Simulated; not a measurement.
# AsH5Se at 11 levels of theory: results, times and hardware

AsH5Se (SMILES [AsH3].[SeH2]) has 7 atoms, and is taken here as neutral and with spin multiplicity 1. A run at the CCSD(T)/def2-TZVPPD level (196 basis functions) needed 80 s, on 4 threads of an Arm Neoverse V1. Every run below took under five minutes.

Neighbour distances: Se–H 1.47 Å, As–H 1.52 Å. No bond of normal length joins H2Se and AsH3, which come within 2.62 Å. Single points, computed with an electronic-structure code. Hardware for each run: 4 threads of an Arm Neoverse V1.

| Method | Basis | Energy (hartree) | Correlation energy (hartree) | Wall time | Notes |
| --- | --- | --- | --- | --- | --- |
| BLYP-D4 | def2-TZVPPD (196 functions) | −4640.49411 | – | 2.4 s |  |
| PBE-D4 | def2-TZVPPD (196 functions) | −4639.70695 | – | 1.4 s |  |
| B97M-V | def2-TZVPPD (196 functions) | −4639.56426 | – | 7.0 s |  |
| r²SCAN-D4 | def2-TZVPPD (196 functions) | −4640.38909 | – | 3.2 s |  |
| HF | STO-3G (41 functions) | −4585.69840 | – | 0.15 s |  |
| B3LYP-D4 | def2-TZVPPD (196 functions) | −4640.50759 | – | 2.7 s |  |
| HSE06-D4 | def2-TZVPPD (196 functions) | −4639.85700 | – | 4.0 s |  |
| ωB97M-V | def2-TZVPPD (196 functions) | −4640.12925 | – | 8.5 s |  |
| B2PLYP | def2-TZVPPD (196 functions) | −4639.65505 | – | 8.0 s | 18 frozen orbitals |
| MP2 | def2-QZVPPD (358 functions) | −4638.19324 | −1.16548 | 17 s | 18 frozen orbitals |
| CCSD(T) | def2-TZVPPD (196 functions) | −4637.56761 | −0.63228 | 80 s | 18 frozen orbitals |

On like hardware and at like settings, ωB97M-V/def2-TZVPPD took about 5.9 times as long as PBE-D4/def2-TZVPPD, B2PLYP/def2-TZVPPD about 5.5 times and CCSD(T)/def2-TZVPPD about 55 times. No ratio to PBE-D4/def2-TZVPPD is drawn for MP2/def2-QZVPPD, since the runs differ in settings.

The CCSD(T)/def2-TZVPPD run was launched with `dft run in.yaml --threads 4 --pin off --events-out ev --progress --plain --max-ram 9574MiB`.

Times are wall-clock times, each measured once on a shared host, where other jobs can slow it. The times of the program are those of a development build of December 2026. Unless noted, its times include a search for a lower state from other starts. Results belong to these settings; their convergence is not shown here.
